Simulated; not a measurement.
# Timings for C4H2F4: r²SCAN0 and BHLYP

C4H2F4 has 10 atoms, and is taken here with a charge of +1 and with spin multiplicity 2. A run at the BHLYP/pcseg-2 level (268 basis functions) took 6.0 s, on 4 threads of an Arm Neoverse V1. Every run below took under a minute.

Neighbour distances: C–F 1.31 to 1.35 Å, C–C 1.33 to 1.55 Å, C–H 1.09 Å. Single point, computed with an electronic-structure code. Settings: pcseg-2 (268 functions); unrestricted; no search from other starts. BHLYP took 6.0 s on 4 threads of an Arm Neoverse V1. Result: energy −552.52807 hartree.

Another geometry was used too. Neighbour distances: C–F 1.00 to 1.45 Å, C–C 1.28 to 1.72 Å, C–H 1.24 to 1.33 Å. The geometry need not be a minimum. Single point, computed with an electronic-structure code. Settings: aug-cc-pVDZ (202 functions); restricted open-shell. r²SCAN0 took 52 s on 4 threads of an Arm Neoverse V1. Result: energy −551.93881 hartree.

The BHLYP/pcseg-2 run was launched with `dft run in.yaml --threads 4 --pin off --events-out ev --progress --plain --max-ram 11315MiB`.

Times are wall-clock times, each measured once on a shared host, where other jobs can slow it. The program was a development build of December 2026, and later builds may differ in speed. Unless noted, its times include a search for a lower state from other starts. Results belong to these settings; their convergence is not shown here.
